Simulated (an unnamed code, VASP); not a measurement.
# Timings for YSe: revPBE and r²SCAN

The system is a crystal of composition YSe. A run at the r²SCAN level (2 atoms, 8×8×13 k mesh) finished in 14 min in VASP, with 1 MPI rank on an AMD EPYC (Zen 5).

Cell: 2 atoms, space group I4/mmm, edges of 4.257, 4.257 and 4.064 Å, angles of 58.4°, 58.4° and 90°, 24.74 Å³ per atom. Single points with forces and stress, run with VASP 6.6.1. Settings: an 8×8×13 k mesh; no spin polarisation; symmetry off. Each one ran with 1 MPI rank on an AMD EPYC (Zen 5).
- revPBE (plane waves to 500 eV with PAW (Se, Y_sv)): 2.1 min; no gap, pressure 1.3 GPa
- r²SCAN (plane waves to 550 eV with PAW (Se, Y_sv); also fields on a grid): 14 min; no gap, pressure −0.6 GPa

No cost ratio is given, since the runs differ in settings. The time of r²SCAN includes a first step with PBE, which took 2.3 min.

The starting cell is the same as above. Relaxation of the atoms and part of the cell, run with the unnamed code. Settings: plane waves to 500 eV with PAW; an 8×8×13 k mesh; no spin polarisation. r²SCAN result: relaxed volume 25.84 Å³/atom, no gap.

Each step of the r²SCAN (VASP) run was launched with `mpirun -np 1 vasp_std > vasp.out`.

Times are wall-clock times, each measured once on a shared host, where other jobs can slow it. The unnamed code was a development build of December 2026. The results hold for the settings shown, and need not be converged.
